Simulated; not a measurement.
# What PBEsol and r²SCAN cost for K3ScCl6

The system is a crystal of composition K3ScCl6. A relaxation of cell and atoms at the r²SCAN+rVV10 level (10 atoms, 4×4×4 k mesh) needed 6.5 min, on 4 threads of an Arm Neoverse V1. Every run below took under ten minutes.

Starting cell: 10 atoms, space group R-3m, edges of 7.721, 7.721 and 7.720 Å, angles of 105.5°, 39.76 Å³ per atom. Relaxation of cell and atoms, run with an electronic-structure code. Settings: plane waves to 500 eV with PAW; a 4×4×4 k mesh; no spin polarisation. r²SCAN+rVV10 took 6.5 min on 4 threads of an Arm Neoverse V1. Result: relaxed volume 35.64 Å³/atom, gap 4.66 eV.

Starting cell: 10 atoms, edges of 7.071, 7.100 and 7.145 Å, angles of 101.8°, 101.8° and 105.1°, 32.60 Å³ per atom. Relaxation of cell and atoms, computed with an electronic-structure code. Further output: fields on a grid. Settings: plane waves to 420 eV with PAW; a 4×4×4 k mesh; no spin polarisation. PBEsol took 2.1 min on 4 threads of an Arm Neoverse V1. Result: relaxed volume 39.76 Å³/atom, gap 4.26 eV.

The r²SCAN+rVV10 run was launched with `dft run input.yaml --threads 4 --pin off --max-ram 4608MiB --backend cpu --events-out ev --progress --plain --runs-dir out`.

Times are wall-clock times, each measured once on a host shared with other jobs, which makes it rough. The times of the program are those of a development build of December 2026. Gaps are read on the k mesh, which can miss the band edges. Results belong to these settings; their convergence is not shown here.
